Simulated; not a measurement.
The cost of calculations on GeSi2H3OF

GeSi2H3OF (SMILES F[SiH2]O[Si]#[GeH]) has 8 atoms, and is taken here as neutral and with spin multiplicity 1. A run at the r²SCAN-D4/def2-SVP level (111 basis functions) took 2.2 s, on 2 threads of an Arm Neoverse V1.

Neighbour distances include: Ge–Si 2.40 Å, Si–F 1.61 Å, Si–O 1.60 to 1.74 Å, Ge–H 1.65 Å. Single points, run with an electronic-structure code. Each one ran with 2 threads of an Arm Neoverse V1.

Method     Basis                     Energy (hartree)  Wall time  Notes
r²SCAN-D4  def2-SVP (111 functions)  −2832.19144       2.2 s      no search from other starts
HF         STO-3G (49 functions)     −2796.53320       0.30 s

No cost ratio is given, since the runs differ in settings.

The r²SCAN-D4/def2-SVP run was launched with:
    dft run input.yaml --threads 2 --pin off --max-ram 4350MiB --events-out events.jsonl --progress --plain --runs-dir runs

Times are wall-clock times, each measured once on a host shared with other jobs, which makes it rough. The program was a development build of December 2026, and later builds may differ in speed. Unless noted, its times include a search for a lower state from other starts. Results belong to these settings; their convergence is not shown here.
